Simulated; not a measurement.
# Timings for Ca3: PBE, CCSD(T) and more

Ca3 has 3 atoms, and is taken here with a charge of +1 and with spin multiplicity 4, which need not be its ground state. A run at the CCSD(T)/def2-TZVPP level (108 basis functions) needed 9.0 s, on 4 threads of an Arm Neoverse V1, building on an earlier run. Every run below took under ten seconds.

Neighbour distances: Ca–Ca 3.54 Å. Single points, computed with an electronic-structure code. Settings: unrestricted; started from an earlier run. Each one ran with 4 threads of an Arm Neoverse V1.

| Method | Basis | Energy (hartree) | Correlation energy (hartree) | Wall time | Notes |
| --- | --- | --- | --- | --- | --- |
| LDA | def2-TZVP (108 functions) | −2026.97603 | – | 1.3 s | no search from other starts |
| PBE | def2-TZVP (108 functions) | −2031.83658 | – | 2.6 s | no search from other starts |
| r²SCAN | def2-TZVP (108 functions) | −2032.38280 | – | 6.5 s | no search from other starts |
| LC-ωPBE | def2-TZVP (108 functions) | −2032.01344 | – | 7.0 s | no search from other starts |
| PBE0 | def2-TZVP (108 functions) | −2031.96961 | – | 9.5 s |  |
| r²SCANh | def2-TZVP (108 functions) | −2032.38194 | – | 7.5 s | no search from other starts |
| PBE-QIDH | def2-TZVP (108 functions) | −2031.65974 | – | 4.7 s | 15 frozen orbitals; no search from other starts |
| MP2 | def2-TZVP (108 functions) | −2030.64050 | −0.57031 | 1.6 s | 15 frozen orbitals; no search from other starts |
| RPA@PBE | def2-TZVP (108 functions) | −2030.96037 | −0.94802 | 3.1 s | 15 frozen orbitals; no search from other starts |
| CCSD(T) | def2-TZVPP (108 functions) | −2030.71735 | −0.64716 | 9.0 s | 15 frozen orbitals; no search from other starts |

No ratio to PBE/def2-TZVP is drawn for the higher levels, because of different settings or a start from an earlier run.

The CCSD(T)/def2-TZVPP run was launched with `dft run in.yaml --threads 4 --pin off --events-out ev --progress --plain --max-ram 3916MiB`.

Each time is the wall time of a single run on a host shared with other jobs, which makes it rough. The program was a development build of December 2026, and later builds may differ in speed. Unless noted, its times include a search for a lower state from other starts. Results belong to these settings; their convergence is not shown here.
